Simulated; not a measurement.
Ti2Al at 2 levels of theory: results, times and hardware

The system is a crystal of composition Ti2Al. A run at the r²SCAN level (12 atoms, 6×8×4 k mesh) took 56 s, on 1 thread of an Intel Xeon 6975P-C (Granite Rapids).

Cell: 12 atoms, space group Pnma, edges of 5.689, 4.118 and 8.523 Å, angles of 90°, 16.64 Å³ per atom. Single points with forces and stress, run with an electronic-structure code. Settings: a 6×8×4 k mesh; no spin polarisation. Hardware for each run: 1 thread of an Intel Xeon 6975P-C (Granite Rapids).

Method  Basis        Gap (eV)  Pressure (GPa)  Largest force (eV/Å)  Wall time  Notes
PBE     PAW, 420 eV  none      0.0             0.003                 96 s       also bands on a path, DOS and populations
r²SCAN  PAW, 500 eV  none      −1.0            0.043                 56 s

No ratio is drawn from the two times, since the runs differ in settings.

The r²SCAN run was launched with:
    dft run input.yaml --threads 1 --pin off --max-ram 2560MiB --backend cpu --events-out ev --progress --plain --runs-dir out

Times are wall-clock times, each measured once on a shared host, where other jobs can slow it. The program was a development build of December 2026, and later builds may differ in speed. Results belong to these settings; their convergence is not shown here.
